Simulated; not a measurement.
# What HF and r²SCAN cost for CH4AlF

CH4AlF has 7 atoms, and is taken here as neutral and with spin multiplicity 1. A run at the r²SCAN-D4/def2-SVP level (66 basis functions) took 0.72 s, on 2 threads of an Arm Neoverse V2. Every run below took under ten seconds.

Neighbour distances: Al–F 1.66 Å, Al–C 1.88 Å, C–H 1.10 Å. No bond of normal length joins CH2AlF, H and H, which come within 0.84 Å. Single points, computed with an electronic-structure code. Hardware for each run: 2 threads of an Arm Neoverse V2.
- r²SCAN-D4 (def2-SVP, 66 functions; no search from other starts): 0.72 s; energy −382.43363 hartree
- HF (STO-3G, 23 functions): 0.06 s; energy −376.60004 hartree

No cost ratio is given, since the runs differ in settings.

The r²SCAN-D4/def2-SVP run was launched with `dft run input.yaml --threads 2 --pin off --max-ram 4350MiB --events-out events.jsonl --progress --plain --runs-dir runs`.

Each time is the wall time of a single run on a shared host, where other jobs can slow it. The times of the program are those of a development build of December 2026. Unless noted, its times include a search for a lower state from other starts. The results hold for the settings shown, and need not be converged.
